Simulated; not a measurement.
C4H8OS at 2 levels of theory: results, times and hardware

C4H8OS (SMILES OCCC1CS1) has 14 atoms, and is taken here as neutral and with spin multiplicity 1. A run at the r²SCAN-D4/def2-SVP level (128 basis functions) needed 1.9 s, on 2 threads of an Intel Xeon at 2.7 GHz.

Neighbour distances include: C–S 1.80 to 1.81 Å, C–O 1.41 Å, C–C 1.48 to 1.53 Å, O–H 0.96 Å. Single points, computed with an electronic-structure code. Hardware for each run: 2 threads of an Intel Xeon at 2.7 GHz.

Method     Basis                     Energy (hartree)  Wall time  Notes
r²SCAN-D4  def2-SVP (128 functions)  −630.16813        1.9 s      no search from other starts
HF         STO-3G (42 functions)     −621.26058        0.28 s

No cost ratio is given, since the runs differ in settings.

The r²SCAN-D4/def2-SVP run was launched with:
    dft run input.yaml --threads 2 --pin off --max-ram 4350MiB --events-out events.jsonl --progress --plain --runs-dir runs

Times are wall-clock times, each measured once on a host shared with other jobs, which makes it rough. The program was a development build of December 2026, and later builds may differ in speed. Unless noted, its times include a search for a lower state from other starts. The results hold for the settings shown, and need not be converged.
